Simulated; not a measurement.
# Timings for C2H3GaZn: HF and r²SCAN

C2H3GaZn has 7 atoms, and is taken here as neutral and with spin multiplicity 1. A run at the r²SCAN-D4/def2-SVP level (106 basis functions) finished in 3.9 s, on 2 threads of an Intel Xeon at 2.5 GHz (Skylake/Cascade Lake).

Neighbour distances include: Ga–C 2.17 Å, Zn–C 2.30 Å, C–C 1.22 Å, Zn–H 1.50 to 1.56 Å. Single points, run with an electronic-structure code. Hardware for each run: 2 threads of an Intel Xeon at 2.5 GHz (Skylake/Cascade Lake).

| Method | Basis | Energy (hartree) | Wall time | Notes |
| --- | --- | --- | --- | --- |
| r²SCAN-D4 | def2-SVP (106 functions) | −3781.52576 | 3.9 s | no search from other starts |
| HF | STO-3G (49 functions) | −3734.42627 | 9.0 s |  |

No cost ratio is given, since the runs differ in settings.

The r²SCAN-D4/def2-SVP run was launched with `dft run input.yaml --threads 2 --pin off --max-ram 4350MiB --events-out events.jsonl --progress --plain --runs-dir runs`.

Times are wall-clock times, each measured once on a shared host, where other jobs can slow it. The program was a development build of December 2026, and later builds may differ in speed. Unless noted, its times include a search for a lower state from other starts. Results belong to these settings; their convergence is not shown here.
